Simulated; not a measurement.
# What PBE and CCSD(T) cost for PbTe2

PbTe2 has 3 atoms, and is taken here as neutral and with spin multiplicity 1. A run at the CCSD(T)/def2-TZVPP level (150 basis functions) took 9.0 s, on 4 threads of an Arm Neoverse V1, building on an earlier run. Every run below took under ten seconds.

Neighbour distances: Pb–Te 2.84 Å, Te–Te 2.84 Å. Single points, computed with an electronic-structure code. Settings: no search from other starts; core potential; started from an earlier run. Hardware for each run: 4 threads of an Arm Neoverse V1.

| Method | Basis | Energy (hartree) | Correlation energy (hartree) | HOMO–LUMO gap (eV) | Wall time | Notes |
| --- | --- | --- | --- | --- | --- | --- |
| LDA | def2-TZVP (150 functions) | −728.01482 | – | 1.00 | 0.70 s |  |
| PBE-D4 | def2-TZVP (150 functions) | −729.06367 | – | 1.08 | 1.1 s |  |
| r²SCAN-D4 | def2-TZVP (150 functions) | −729.33352 | – | 1.34 | 2.6 s |  |
| B3LYP-D4 | def2-TZVP (150 functions) | −729.28503 | – | 2.14 | 2.2 s |  |
| HSE06-D4 | def2-TZVP (150 functions) | −729.05720 | – | 1.81 | 2.0 s |  |
| PBE0-D4 | def2-TZVP (150 functions) | −729.06034 | – | 2.54 | 1.9 s |  |
| MP2 | def2-TZVP (150 functions) | −727.25144 | −1.31139 | – | 2.0 s | 12 frozen orbitals |
| RPA@PBE | def2-TZVP (150 functions) | −727.51886 | −1.62499 | – | 3.5 s | 12 frozen orbitals |
| CCSD(T) | def2-TZVPP (150 functions) | −727.19853 | −1.25848 | – | 9.0 s | 12 frozen orbitals |

No ratio to PBE-D4/def2-TZVP is drawn for the higher levels, because of different settings or a start from an earlier run.

The CCSD(T)/def2-TZVPP run was launched with `dft run in.yaml --threads 4 --pin off --events-out ev --progress --plain --max-ram 3916MiB`.

Times are wall-clock times, each measured once on a shared host, where other jobs can slow it. The program was a development build of December 2026, and later builds may differ in speed. The results hold for the settings shown, and need not be converged.
